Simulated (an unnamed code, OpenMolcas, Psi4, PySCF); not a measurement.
Timings for InCl: PBE, CCSD(T) and more

InCl (SMILES [Cl][In]) has 2 atoms, and is taken here as neutral and with spin multiplicity 3, which need not be its ground state. A run at the CCSD(T)/def2-TZVPPD level (107 basis functions) finished in 62 s in the unnamed code, on 1 thread of an Arm Neoverse V1.

Neighbour distances: In–Cl 2.41 Å. Single points, run with the unnamed code. Settings: unrestricted.

Method    Basis                        Energy (hartree)  Correlation energy (hartree)  Wall time  Hardware                         Notes
BLYP      def2-TZVPPD (107 functions)  −650.26278        –                             31 s       1 thread, Arm Neoverse V1        core potential
PBE       def2-TZVPPD (107 functions)  −650.11923        –                             26 s       1 thread, Arm Neoverse V1        core potential
r²SCAN    def2-TZVPPD (107 functions)  −650.34635        –                             71 s       1 thread, Arm Neoverse V1        core potential
HF        def2-TZVPPD (107 functions)  −648.71763        –                             6.6 s      1 thread, Arm Neoverse V1        core potential
B3LYP     def2-TZVPPD (107 functions)  −650.38662        –                             18 s       1 thread, Arm Neoverse V1        core potential
ωB97M-V   def2-TZVPPD (107 functions)  −650.22745        –                             92 s       1 thread, Arm Neoverse V1        core potential
ωB97X     def2-TZVPPD (107 functions)  −650.32273        –                             54 s       1 thread, Arm Neoverse V1        core potential
B2PLYP    def2-TZVPPD (107 functions)  −649.96067        –                             16 s       1 thread, Arm Neoverse V1        9 frozen orbitals; core potential
MP2       def2-TZVPPD (107 functions)  −649.13615        −0.41852                      18 s       1 thread, Arm Neoverse V1        9 frozen orbitals; core potential
RPA@PBE0  def2-TZVPPD (107 functions)  −649.28723        −0.58977                      27 s       1 thread, Arm Neoverse V1        9 frozen orbitals; core potential
CCSD(T)   def2-TZVPPD (107 functions)  −649.16633        −0.44870                      62 s       1 thread, Arm Neoverse V1        9 frozen orbitals; core potential
CCSDT     STO-3G (36 functions)        −6137.44994       −0.01371                      1.0 s      1 thread, AMD EPYC 9R45 (Zen 5)  23 frozen orbitals
CCSDT(Q)  STO-3G (36 functions)        −6137.44997       −0.01373                      2.3 s      1 thread, AMD EPYC 9R45 (Zen 5)  23 frozen orbitals
CCSDTQ    STO-3G (36 functions)        −6137.44995       −0.01372                      61 s       1 thread, AMD EPYC 9R45 (Zen 5)  23 frozen orbitals
full CI   STO-3G (36 functions)        −6137.44993       –                             0.56 s     1 thread, AMD EPYC 9R45 (Zen 5)  23 frozen orbitals

No ratio to PBE/def2-TZVPPD is drawn for the higher levels, because of different hardware or settings or searches for a lower state. MP2/def2-TZVPPD gives 93 % of the correlation energy of CCSD(T)/def2-TZVPPD.

The geometry is the same as above. Single points, run with Psi4 1.11. Settings: def2-TZVPPD (107 functions); unrestricted; core potential.

Method   Energy (hartree)  Correlation energy (hartree)  Dipole (D)  Notes
PBE      −650.11923        –                             1.92
r²SCAN   −650.34645        –                             2.31        also forces
HF       −648.71763        –                             3.20
ωB97M-V  −650.22749        –                             2.46
B2PLYP   −649.96067        –                             –           9 frozen orbitals; density fitting for correlation
MP2      −649.13615        −0.41852                      –           9 frozen orbitals
MP3      −649.14610        −0.42848                      –           9 frozen orbitals
CCSD     −649.15068        −0.43306                      –           9 frozen orbitals

MP2 gives 97 % of the correlation energy of CCSD.

The geometry is the same as above. Single points, run with PySCF 2.14.0. Settings: STO-3G (36 functions); unrestricted.

Method   Energy (hartree)  Correlation energy (hartree)  Dipole (D)  Notes
PBE      −6139.16166       –                             3.71
r²SCAN   −6140.14923       –                             4.22
HF       −6137.43623       –                             5.27
B3LYP    −6139.95236       –                             4.10
B2PLYP   −6139.35043       –                             –           23 frozen orbitals
MP2      −6137.44514       −0.00891                      –           23 frozen orbitals
CISD     −6137.44931       −0.01308                      –           23 frozen orbitals
CCSD(T)  −6137.44978       −0.01354                      –           23 frozen orbitals
CCSDT    −6137.44994       −0.01371                      –           23 frozen orbitals

CCSDT lies 0.16 millihartree below CCSD(T).

The geometry is the same as above. Single points, run with OpenMolcas 26.06. Settings: def2-TZVPPD (107 functions); unrestricted; core potential. Each one ran with 1 thread of an Arm Neoverse V2.

Method  Energy (hartree)  Dipole (D)
PBE     −650.11923        1.92
r²SCAN  −650.34627        2.31
HF      −648.71763        3.20
B3LYP   −650.38662        2.11

The CCSD(T)/def2-TZVPPD run was launched with:
    dft run molecule.yaml --threads 1 --pin off --max-ram 3480MiB --events-out events.jsonl --progress --plain --runs-dir runs

Each time is the wall time of a single run on a shared host, where other jobs can slow it. The unnamed code was a development build of December 2026, and later builds may differ in speed. Unless noted, its times include a search for a lower state from other starts. Results belong to these settings; their convergence is not shown here.
